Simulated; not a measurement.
# Nb2F10: results and run times by method

Nb2F10 has 12 atoms, and is taken here as neutral and with spin multiplicity 3, which need not be its ground state. A run at the PBE0-D4/def2-TZVP level (390 basis functions) took 58 s, on 4 threads of an Intel Xeon 6975P-C (Granite Rapids).

Neighbour distances: Nb–Nb 3.45 Å, Nb–F 1.84 to 2.11 Å. Single points, computed with an electronic-structure code. Settings: def2-TZVP (390 functions); unrestricted; no search from other starts; core potential. Hardware for each run: 4 threads of an Intel Xeon 6975P-C (Granite Rapids).
- PBE-D4 (started from an earlier run): 15 s; energy −1112.46724 hartree
- r²SCAN-D4 (started from an earlier run): 27 s; energy −1113.00459 hartree
- PBE0-D4: 58 s; energy −1112.30165 hartree

No ratio to PBE-D4 is drawn for r²SCAN-D4 or PBE0-D4, because of different settings or a start from an earlier run.

The PBE0-D4 run was launched with `dft run in.yaml --threads 4 --pin off --events-out ev --progress --plain --max-ram 6963MiB`.

Each time is the wall time of a single run on a host shared with other jobs, which makes it rough. The program was a development build of December 2026, and later builds may differ in speed. Results belong to these settings; their convergence is not shown here.
